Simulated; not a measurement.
# Si2H3: results and run times by method

Si2H3 has 5 atoms, and is taken here with a charge of −1 and with spin multiplicity 5, which need not be its ground state. A run at the CCSD(T)/def2-TZVPPD level (147 basis functions) took 8.5 s, on 4 threads of an AMD EPYC 7B13 (Zen 3), building on an earlier run. Every run below took under ten seconds.

Neighbour distances: Si–Si 2.65 Å, Si–H 1.52 to 1.57 Å. Single points, computed with an electronic-structure code. Settings: unrestricted; no search from other starts. Hardware for each run: 4 threads of an AMD EPYC 7B13 (Zen 3).

| Method | Basis | Energy (hartree) | Correlation energy (hartree) | Wall time | Notes |
| --- | --- | --- | --- | --- | --- |
| BLYP-D4 | def2-TZVPD (113 functions) | −580.65737 | – | 0.85 s | started from an earlier run |
| PBE-D4 | def2-TZVPD (113 functions) | −580.36671 | – | 0.70 s | started from an earlier run |
| r²SCAN-D4 | def2-TZVPD (113 functions) | −580.61522 | – | 1.6 s | started from an earlier run |
| HF | STO-3G (21 functions) | −572.54286 | – | 0.10 s |  |
| B3LYP-D4 | def2-TZVPD (113 functions) | −580.70847 | – | 0.95 s | started from an earlier run |
| BHLYP-D4 | def2-TZVPD (113 functions) | −580.65499 | – | 0.90 s | started from an earlier run |
| ωB97M-V | def2-TZVPD (113 functions) | −580.58941 | – | 2.5 s | started from an earlier run |
| MP2 | def2-TZVPD (113 functions) | −579.69156 | −0.19072 | 0.50 s | 10 frozen orbitals; started from an earlier run |
| RPA@PBE | def2-TZVPD (113 functions) | −579.89654 | −0.42838 | 1.0 s | 10 frozen orbitals; started from an earlier run |
| CCSD(T) | def2-TZVPPD (147 functions) | −579.75595 | −0.25452 | 8.5 s | 10 frozen orbitals; started from an earlier run |

No ratio to PBE-D4/def2-TZVPD is drawn for the higher levels, because of different settings or a start from an earlier run. The highest filled level lies above zero in at least one run, where the extra charge is then held only by the finite basis.

The CCSD(T)/def2-TZVPPD run was launched with `dft run in.yaml --threads 4 --pin off --events-out ev --progress --plain --max-ram 3916MiB`.

Times are wall-clock times, each measured once on a host shared with other jobs, which makes it rough. The times of the program are those of a development build of December 2026. The results hold for the settings shown, and need not be converged.
